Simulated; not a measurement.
# SnBr3Cl: results and run times by method

SnBr3Cl has 5 atoms, and is taken here as neutral and with spin multiplicity 3, which need not be its ground state. A run at the CCSD(T)/def2-SVP level (140 basis functions) finished in 2.6 min, on 2 threads of an Intel Xeon 6975P-C (Granite Rapids). Every run below took under five minutes.

Neighbour distances: Sn–Br 2.55 to 2.86 Å, Br–Br 2.92 Å, Sn–Cl 2.37 Å. Single points, run with an electronic-structure code. Settings: unrestricted; core potential. Hardware for each run: 2 threads of an Intel Xeon 6975P-C (Granite Rapids).

| Method | Basis | Energy (hartree) | Correlation energy (hartree) | Wall time | Notes |
| --- | --- | --- | --- | --- | --- |
| MP2 | def2-TZVPP (236 functions) | −8391.51731 | −1.30098 | 40 s | 36 frozen orbitals |
| CCSD(T) | def2-SVP (140 functions) | −8390.05289 | −0.95071 | 2.6 min | 36 frozen orbitals |

No cost ratio is given, since the runs differ in settings.

The CCSD(T)/def2-SVP run was launched with `dft run input.yaml --threads 2 --pin off --max-ram 6090MiB --events-out events.jsonl --progress --plain --runs-dir runs`.

Each time is the wall time of a single run on a shared host, where other jobs can slow it. The times of the program are those of a development build of December 2026. Unless noted, its times include a search for a lower state from other starts. The results hold for the settings shown, and need not be converged.
